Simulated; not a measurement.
# C6H5N3 at 2 levels of theory: results, times and hardware

C6H5N3 (SMILES N#Cc1ncccc1N) has 14 atoms, and is taken here as neutral and with spin multiplicity 3, which need not be its ground state. A run at the PBE0/def2-SVPD level (220 basis functions) finished in 18 s, on 2 threads of an Intel Xeon 6975P-C (Granite Rapids). Every run below took under a minute.

Neighbour distances: C–N 1.17 to 1.36 Å, C–C 1.39 to 1.44 Å, N–H 1.01 Å, C–H 1.09 to 1.10 Å. Single point, computed with an electronic-structure code. Settings: def2-SVPD (220 functions); unrestricted. PBE0 took 18 s on 2 threads of an Intel Xeon 6975P-C (Granite Rapids). Result: energy −395.04612 hartree.

Another geometry was used too. Neighbour distances: C–N 1.15 to 1.36 Å, C–C 1.38 to 1.42 Å, N–H 1.00 to 1.01 Å, C–H 1.08 Å. Single point, run with an electronic-structure code. Settings: def2-SVP (151 functions); unrestricted; no search from other starts. r²SCAN-D4 took 4.5 s on 2 threads of an Intel Xeon 6975P-C (Granite Rapids). Result: energy −395.25760 hartree.

The PBE0/def2-SVPD run was launched with `dft run input.yaml --threads 2 --pin off --max-ram 5220MiB --events-out events.jsonl --progress --plain --runs-dir runs`.

Each time is the wall time of a single run on a host shared with other jobs, which makes it rough. The times of the program are those of a development build of December 2026. Unless noted, its times include a search for a lower state from other starts. Results belong to these settings; their convergence is not shown here.
